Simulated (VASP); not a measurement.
# What PBE and HSE06 cost for GaSiCN

The system is an interface cell of composition GaSiCN. A run at the HSE06 level (4 atoms, 6×6×1 k mesh) needed 13 min in VASP, with 1 MPI rank on an AMD EPYC (Zen 5).

Cell: 4 atoms, edges of 3.128, 3.128 and 18.200 Å, angles of 90°, 90° and 120°. Single points with forces and stress, run with VASP 6.6.1. Settings: no spin polarisation.

| Method | Basis | k mesh | Gap (eV) | Largest force (eV/Å) | Wall time | Hardware |
| --- | --- | --- | --- | --- | --- | --- |
| PBE | PAW (C, Ga_d, N, Si), 520 eV | 12×12×1 | 2.17 | 0.061 | 74 s | 1 MPI rank, Intel Xeon |
| r²SCAN+rVV10 | PAW (C, Ga_d, N, Si), 580 eV | 12×12×1 | 2.43 | 0.003 | 13 min | 1 MPI rank, Intel Xeon Platinum 8259CL (Cascade Lake) |
| HSE06 | PAW (C, Ga_d, N, Si), 520 eV | 6×6×1 | 3.01 | 0.079 | 13 min | 1 MPI rank, AMD EPYC (Zen 5) |

No ratio to PBE is drawn for r²SCAN+rVV10 or HSE06, since the runs differ in hardware and settings. The times of r²SCAN+rVV10 and HSE06 include a first step with PBE, which took 1.9 min and 30 s.

Each step of the HSE06 run was launched with `mpirun -np 1 vasp_std > vasp.out`.

Each time is the wall time of a single run on a host shared with other jobs, which makes it rough. Gaps lie between the cell's highest filled and lowest empty level on the k mesh. The results hold for the settings shown, and need not be converged.
